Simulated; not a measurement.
# CH8AlSi2 at 2 levels of theory: results, times and hardware

CH8AlSi2 (SMILES [SiH2+][CH2][AlH2-][SiH2+]) has 12 atoms, and is taken here with a charge of +1 and with spin multiplicity 1. A run at the r²SCAN-D4/def2-SVP level (108 basis functions) finished in 2.7 s, on 2 threads of an Intel Xeon Platinum 8259CL (Cascade Lake). Every run below took under ten seconds.

Neighbour distances include: Al–Si 2.53 Å, Si–C 1.83 Å, Al–C 2.11 Å, Si–H 1.46 to 1.48 Å. Single points, computed with an electronic-structure code. Hardware for each run: 2 threads of an Intel Xeon Platinum 8259CL (Cascade Lake).

| Method | Basis | Energy (hartree) | HOMO–LUMO gap (eV) | Wall time | Notes |
| --- | --- | --- | --- | --- | --- |
| r²SCAN-D4 | def2-SVP (108 functions) | −863.56604 | 2.70 | 2.7 s | no search from other starts |
| HF | STO-3G (40 functions) | −852.04549 | – | 0.32 s |  |

No ratio is drawn from the two times, since the runs differ in settings.

The r²SCAN-D4/def2-SVP run was launched with `dft run input.yaml --threads 2 --pin off --max-ram 4350MiB --events-out events.jsonl --progress --plain --runs-dir runs`.

Each time is the wall time of a single run on a shared host, where other jobs can slow it. The times of the program are those of a development build of December 2026. Unless noted, its times include a search for a lower state from other starts. The results hold for the settings shown, and need not be converged.
